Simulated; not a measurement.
# How long does r²SCAN take for CaAuBi?

The system is a crystal of composition CaAuBi. A relaxation of cell and atoms at the r²SCAN level (3 atoms, 12×12×12 k mesh) finished in 70 s, on 1 thread of an AMD EPYC 9R14 (Zen 4). Every run below took under five minutes.

Starting cell: 3 atoms, space group F-43m, edges of 4.891 Å, angles of 60°, 27.58 Å³ per atom. Relaxations of cell and atoms, run with an electronic-structure code. Settings: a 12×12×12 k mesh; no spin polarisation.
- PBE (plane waves to 420 eV with PAW): 93 s on 1 thread of an Intel Xeon Platinum 8259CL (Cascade Lake); relaxed volume 28.24 Å³/atom, no gap
- r²SCAN (plane waves to 500 eV with PAW): 70 s on 1 thread of an AMD EPYC 9R14 (Zen 4); relaxed volume 27.46 Å³/atom, no gap

No cost ratio is given, since the runs differ in hardware and settings.

The r²SCAN run was launched with `dft run input.yaml --threads 1 --pin off --max-ram 2560MiB --backend cpu --events-out ev --progress --plain --runs-dir out`.

Times are wall-clock times, each measured once on a shared host, where other jobs can slow it. The times of the program are those of a development build of December 2026. The results hold for the settings shown, and need not be converged.
